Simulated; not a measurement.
# The cost of calculations on C8H15BrN2

C8H15BrN2 has 26 atoms, and is taken here with a charge of +1 and with spin multiplicity 2. A run at the PBE0-D4/def2-TZVP level (448 basis functions) finished in 49 s, on 4 threads of an Arm Neoverse V2. Every run below took under a minute.

Neighbour distances: C–N 1.37 to 1.46 Å, C–C 1.37 to 1.53 Å, C–H 1.09 to 1.11 Å. No bond of normal length joins C8H15N2 and Br, which come within 2.60 Å. Single points, run with an electronic-structure code. Settings: def2-TZVP (448 functions); unrestricted; no search from other starts. Each run used 4 threads of an Arm Neoverse V2.
- PBE-D4 (started from an earlier run): 19 s; energy −2996.51240 hartree
- PBE0-D4: 49 s; energy −2996.64132 hartree
- r²SCANh-D4 (started from an earlier run): 52 s; energy −2997.14678 hartree

No ratio to PBE-D4 is drawn for PBE0-D4 or r²SCANh-D4, because of different settings or a start from an earlier run.

The PBE0-D4 run was launched with `dft run in.yaml --threads 4 --pin off --events-out ev --progress --plain --max-ram 6963MiB`.

Each time is the wall time of a single run on a shared host, where other jobs can slow it. The program was a development build of December 2026, and later builds may differ in speed. The results hold for the settings shown, and need not be converged.
